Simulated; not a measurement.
# The cost of calculations on Al2H4O

Al2H4O has 7 atoms, and is taken here as neutral and with spin multiplicity 1. A run at the r²SCAN-D4/def2-SVP level (70 basis functions) finished in 1.3 s, on 2 threads of an Arm Neoverse V1.

Neighbour distances: Al–Al 2.59 Å, Al–O 1.85 Å, Al–H 1.67 to 1.82 Å, O–H 0.97 to 1.06 Å. No bond of normal length joins Al2H3O and H, which come within 1.46 Å. Single points, run with an electronic-structure code. Each run used 2 threads of an Arm Neoverse V1.
- r²SCAN-D4 (def2-SVP, 70 functions; no search from other starts): 1.3 s; energy −562.05473 hartree
- HF (STO-3G, 27 functions): 0.08 s; energy −553.90434 hartree

No ratio is drawn from the two times, since the runs differ in settings.

The r²SCAN-D4/def2-SVP run was launched with `dft run input.yaml --threads 2 --pin off --max-ram 4350MiB --events-out events.jsonl --progress --plain --runs-dir runs`.

Each time is the wall time of a single run on a shared host, where other jobs can slow it. The program was a development build of December 2026, and later builds may differ in speed. Unless noted, its times include a search for a lower state from other starts. The results hold for the settings shown, and need not be converged.
